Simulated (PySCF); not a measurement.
# The cost of calculations on RaOF

RaOF has 3 atoms, and is taken here with a charge of −1 and with spin multiplicity 1. A run at the CAM-B3LYP level (68 basis functions) finished in 1.6 s in PySCF, on 2 threads of an Arm Neoverse V2, building on an earlier run.

Neighbour distances: Ra–F 2.39 Å, Ra–O 2.22 Å. Single points with forces, run with PySCF 2.14.0. Settings: Ra CRENBL with ECP78, O def2-SVP, F def2-SVP (68 functions); density fitting; started from an earlier run. Hardware for each run: 2 threads of an Arm Neoverse V2.

| Method | Energy (hartree) | HOMO–LUMO gap (eV) | Wall time |
| --- | --- | --- | --- |
| CAM-B3LYP | −198.95888 | 3.35 | 1.6 s |
| TPSSh | −199.04369 | 1.18 | 1.8 s |

No cost ratio is given, because of a start from an earlier run. The highest filled level lies above zero in at least one run, where the extra charge is then held only by the finite basis.

The CAM-B3LYP run was launched with `OMP_NUM_THREADS=2 python run.py`.

Each time is the wall time of a single run on a host shared with other jobs, which makes it rough. Results belong to these settings; their convergence is not shown here.
